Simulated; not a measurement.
# C2H2LiP: results and run times by method

C2H2LiP has 6 atoms, and is taken here with a charge of +1 and with spin multiplicity 2. A run at the CCSD(T)/def2-SVP level (65 basis functions) needed 2.4 s, on 2 threads of an Arm Neoverse V2. Every run below took under ten seconds.

Neighbour distances include: C–P 1.60 Å, Li–P 2.65 Å, C–C 1.35 Å, Li–C 2.21 Å. Single points, computed with an electronic-structure code. Settings: unrestricted. Hardware for each run: 2 threads of an Arm Neoverse V2.

| Method | Basis | Energy (hartree) | Correlation energy (hartree) | Wall time | Notes |
| --- | --- | --- | --- | --- | --- |
| PBE0 | def2-TZVPD (152 functions) | −425.79325 | – | 3.9 s | also forces |
| MP2 | def2-TZVPP (151 functions) | −425.31309 | −0.42913 | 2.5 s | 7 frozen orbitals |
| CCSD(T) | def2-SVP (65 functions) | −425.06438 | −0.39125 | 2.4 s | 7 frozen orbitals |

No ratio to PBE0/def2-TZVPD is drawn for MP2/def2-TZVPP or CCSD(T)/def2-SVP, since the runs differ in settings. ⟨S²⟩ of the unrestricted determinant reaches 1.23, against 0.75 for a pure spin state. The T1 diagnostic reaches 0.052, so coupled cluster is less dependable here than usual.

Another geometry was used too. Neighbour distances include: C–P 1.62 Å, Li–P 2.47 Å, C–C 1.32 Å, Li–C 2.43 Å. Single point, computed with an electronic-structure code. Settings: def2-SVP (65 functions); unrestricted; no search from other starts. r²SCAN-D4 took 1.9 s on 2 threads of an Arm Neoverse V2. Result: energy −425.75108 hartree.

The CCSD(T)/def2-SVP run was launched with `dft run input.yaml --threads 2 --pin off --max-ram 4350MiB --events-out events.jsonl --progress --plain --runs-dir runs`.

Times are wall-clock times, each measured once on a shared host, where other jobs can slow it. The program was a development build of December 2026, and later builds may differ in speed. Unless noted, its times include a search for a lower state from other starts. The results hold for the settings shown, and need not be converged.
